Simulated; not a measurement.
# Sn3H6: results and run times by method

Sn3H6 has 9 atoms, and is taken here with a charge of +1 and with spin multiplicity 2. A run at the CCSD(T)/def2-SVP level (108 basis functions) needed 40 s, on 4 threads of an Arm Neoverse V2, building on an earlier run. Every run below took under a minute.

Neighbour distances: Sn–Sn 2.78 to 3.34 Å, Sn–H 1.71 to 2.04 Å. Single points, run with an electronic-structure code. Settings: unrestricted; no search from other starts; core potential; started from an earlier run. Each run used 4 threads of an Arm Neoverse V2.
- PBE-D4 (def2-TZVP, 186 functions): 2.9 s; energy −646.19486 hartree
- r²SCAN-D4 (def2-TZVP, 186 functions): 6.5 s; energy −646.44548 hartree
- PBE0-D4 (def2-TZVP, 186 functions): 6.0 s; energy −646.22361 hartree
- CCSD(T) (def2-SVP, 108 functions; 12 frozen orbitals): 40 s; energy −643.61918 hartree, correlation energy −0.38742 hartree

No ratio to PBE-D4/def2-TZVP is drawn for r²SCAN-D4/def2-TZVP, PBE0-D4/def2-TZVP or CCSD(T)/def2-SVP, because of different settings or a start from an earlier run.

The CCSD(T)/def2-SVP run was launched with `dft run in.yaml --threads 4 --pin off --events-out ev --progress --plain --max-ram 3916MiB`.

Times are wall-clock times, each measured once on a shared host, where other jobs can slow it. The times of the program are those of a development build of December 2026. Results belong to these settings; their convergence is not shown here.
